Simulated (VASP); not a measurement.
# What PBE and r²SCAN cost for LiCaSc

The system is a crystal of composition LiCaSc. A run at the r²SCAN level (3 atoms, 6×6×6 k mesh) took 2.6 min in VASP, with 1 MPI rank on an Intel Xeon Platinum 8259CL (Cascade Lake).

Cell: 3 atoms, space group P-6m2, edges of 4.137, 4.137 and 3.602 Å, angles of 90°, 90° and 120°, 17.79 Å³ per atom. Single points with forces and stress, run with VASP 6.6.1. Settings: a 6×6×6 k mesh; no spin polarisation.

| Method | Basis | Gap (eV) | Pressure (GPa) | Wall time | Hardware |
| --- | --- | --- | --- | --- | --- |
| PBE | PAW (Ca_sv, Li_sv, Sc_sv), 750 eV | none | 19.0 | 53 s | 1 MPI rank, AMD EPYC (Zen 4) |
| r²SCAN | PAW (Ca_sv, Li_sv, Sc_sv), 520 eV | none | – | 2.6 min | 1 MPI rank, Intel Xeon Platinum 8259CL (Cascade Lake) |

No ratio is drawn from the two times, since the runs differ in hardware and settings. The time of r²SCAN includes a first step with PBE, which took 27 s.

Each step of the r²SCAN run was launched with `mpirun -np 1 vasp_std > vasp.out`.

Times are wall-clock times, each measured once on a shared host, where other jobs can slow it. Results belong to these settings; their convergence is not shown here.
